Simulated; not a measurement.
# CH7B2GaO: results and run times by method

CH7B2GaO has 12 atoms, and is taken here as neutral and with spin multiplicity 1. A run at the CCSD(T)/def2-TZVPP level (270 basis functions) needed 5.5 min, on 4 threads of an Arm Neoverse V1. Every run below took under ten minutes.

Neighbour distances include: Ga–B 2.12 Å, C–O 1.43 Å, B–O 1.29 Å, B–B 1.55 Å. Single points, computed with an electronic-structure code. Each one ran with 4 threads of an Arm Neoverse V1.

| Method | Basis | Energy (hartree) | Correlation energy (hartree) | HOMO–LUMO gap (eV) | Dipole (D) | Wall time | Notes |
| --- | --- | --- | --- | --- | --- | --- | --- |
| LDA | def2-TZVPP (270 functions) | −2087.59730 | – | 3.35 | – | 1.6 s |  |
| BLYP-D4 | def2-TZVPP (270 functions) | −2092.15878 | – | 3.38 | – | 3.0 s |  |
| B97M-V | def2-TZVPP (270 functions) | −2091.77690 | – | 3.79 | – | 14 s |  |
| r²SCAN-D4 | def2-TZVPP (270 functions) | −2092.03130 | – | 3.91 | 4.41 | 6.5 s | also forces |
| BHLYP-D4 | def2-TZVPP (270 functions) | −2092.03024 | – | 6.84 | – | 4.4 s |  |
| HSE06-D4 | def2-TZVPP (270 functions) | −2091.67449 | – | 4.48 | – | 4.3 s |  |
| PBE0-D4 | def2-TZVPP (270 functions) | −2091.68551 | – | 5.23 | – | 4.0 s |  |
| PBE-QIDH | def2-TZVPP (270 functions) | −2091.31227 | – | – | – | 7.5 s | 13 frozen orbitals |
| MP2 | def2-QZVPP (527 functions) | −2090.65026 | −1.14439 | – | – | 35 s | 13 frozen orbitals |
| RPA@PBE | def2-TZVPP (270 functions) | −2090.80518 | −1.42001 | – | – | 8.0 s | 13 frozen orbitals |
| CCSD(T) | def2-TZVPP (270 functions) | −2090.38687 | −0.92946 | – | – | 5.5 min | 13 frozen orbitals |

On like hardware and at like settings, PBE-QIDH/def2-TZVPP took about 4.6 times as long as LDA/def2-TZVPP, RPA@PBE/def2-TZVPP about 4.9 times and CCSD(T)/def2-TZVPP about 200 times. No ratio to LDA/def2-TZVPP is drawn for r²SCAN-D4/def2-TZVPP or MP2/def2-QZVPP, since the runs differ in settings.

The CCSD(T)/def2-TZVPP run was launched with `dft run in.yaml --threads 4 --pin off --events-out ev --progress --plain --max-ram 10444MiB`.

Times are wall-clock times, each measured once on a shared host, where other jobs can slow it. The times of the program are those of a development build of December 2026. Unless noted, its times include a search for a lower state from other starts. Results belong to these settings; their convergence is not shown here.
